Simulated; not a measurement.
# What HF and r²SCAN cost for CuBHSO2F

CuBHSO2F has 7 atoms, and is taken here as neutral and with spin multiplicity 1. A run at the r²SCAN-D4/def2-SVP level (110 basis functions) finished in 2.1 s, on 2 threads of an Arm Neoverse V2.

Neighbour distances include: Cu–F 1.70 Å, Cu–O 1.76 Å, Cu–B 2.02 Å, S–O 1.70 Å. Single points, computed with an electronic-structure code. Hardware for each run: 2 threads of an Arm Neoverse V2.

| Method | Basis | Energy (hartree) | Wall time | Notes |
| --- | --- | --- | --- | --- |
| r²SCAN-D4 | def2-SVP (110 functions) | −2313.79064 | 2.1 s | no search from other starts |
| HF | STO-3G (48 functions) | −2284.09801 | 1.0 s |  |

No cost ratio is given, since the runs differ in settings.

The r²SCAN-D4/def2-SVP run was launched with `dft run input.yaml --threads 2 --pin off --max-ram 4350MiB --events-out events.jsonl --progress --plain --runs-dir runs`.

Each time is the wall time of a single run on a shared host, where other jobs can slow it. The times of the program are those of a development build of December 2026. Unless noted, its times include a search for a lower state from other starts. Results belong to these settings; their convergence is not shown here.
